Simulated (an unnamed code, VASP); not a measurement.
# TiMo18S36 at 3 levels of theory: results, times and hardware

The system is a supercell of composition TiMo18S36 with a charge of +2 per cell. A run at the r²SCANh level (55 atoms, 1×1×1 k mesh) needed 40 min in VASP, on one NVIDIA H100 GPU and 4 MPI ranks on an AMD EPYC 7R13 (Zen 3).

Cell: 55 atoms, edges of 9.367, 9.367 and 12.083 Å, angles of 90°, 90° and 120°, 16.69 Å³ per atom. Single points with forces and stress, run with VASP 6.6.1. Settings: a 1×1×1 k mesh; no spin polarisation.

| Method | Basis | Gap (eV) | Largest force (eV/Å) | Wall time | Hardware | Notes |
| --- | --- | --- | --- | --- | --- | --- |
| PBE | PAW (Mo_sv, S, Ti_sv), 400 eV | none | 0.025 | 7.4 min | 1 MPI rank, Intel Xeon (Emerald Rapids) |  |
| r²SCANh | PAW (Mo_sv, S, Ti_sv), 440 eV | – | 0.404 | 40 min | 1 × NVIDIA H100 + 4 MPI ranks, AMD EPYC 7R13 (Zen 3) | PRECFOCK = Fast |

No ratio is drawn from the two times, since the runs differ in hardware and settings. The time of r²SCANh includes a first step with PBE, which took 6.5 min. A busy host probably lengthened the run of r²SCANh.

Cell: 55 atoms, edges of 9.367, 9.367 and 12.083 Å, angles of 90°, 90° and 120°, 16.69 Å³ per atom. Its atoms' positions may differ from those above. Single points with forces, computed with the unnamed code. Settings: no spin polarisation. Each one ran with one NVIDIA H100 GPU and 2 threads of an AMD EPYC 7R13 (Zen 3).

| Method | Basis | k mesh | Gap (eV) | Largest force (eV/Å) |
| --- | --- | --- | --- | --- |
| PBE | PAW (an earlier set), 420 eV | 2×2×2 shifted | 0.02 | 0.252 |
| r²SCAN | PAW (an earlier set), 500 eV | 1×1×1 shifted | 0.06 | 0.240 |

Each step of the r²SCANh run was launched with `mpirun -np 4 vasp_gam > vasp.out`.

Times are wall-clock times, each measured once on a shared host, where other jobs can slow it. Other jobs may have used the GPU too. The unnamed code was a development build of December 2026. Gaps lie between the cell's highest filled and lowest empty level on the k mesh. The 1×1×1 mesh is coarse, and a denser one would cost more. The results hold for the settings shown, and need not be converged.
